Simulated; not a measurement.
# How long does PBE0 take for Mg4H6O7?

Mg4H6O7 has 17 atoms, and is taken here with a charge of +1 and with spin multiplicity 2. A run at the PBE0-D4/def2-TZVP level (381 basis functions) needed 2.1 min, on 6 threads of an Intel Xeon at 2.7 GHz. Every run below took under five minutes.

Neighbour distances include: Mg–Mg 2.78 to 2.94 Å, Mg–O 1.81 to 2.09 Å, O–O 1.54 Å, Mg–H 1.71 Å. Single points, computed with an electronic-structure code. Settings: def2-TZVP (381 functions); unrestricted; no search from other starts. Each one ran with 6 threads of an Intel Xeon at 2.7 GHz.

| Method | Energy (hartree) | Wall time | Notes |
| --- | --- | --- | --- |
| PBE-D4 | −1329.84656 | 12 s | started from an earlier run |
| LC-ωPBE | −1330.22925 | 16 s | started from an earlier run |
| PBE0-D4 | −1329.88111 | 2.1 min |  |

No ratio to PBE-D4 is drawn for LC-ωPBE or PBE0-D4, because of different settings or a start from an earlier run.

The PBE0-D4 run was launched with `dft run in.yaml --threads 6 --pin off --events-out ev --progress --plain --max-ram 7833MiB`.

Times are wall-clock times, each measured once on a host shared with other jobs, which makes it rough. The program was a development build of December 2026, and later builds may differ in speed. Results belong to these settings; their convergence is not shown here.
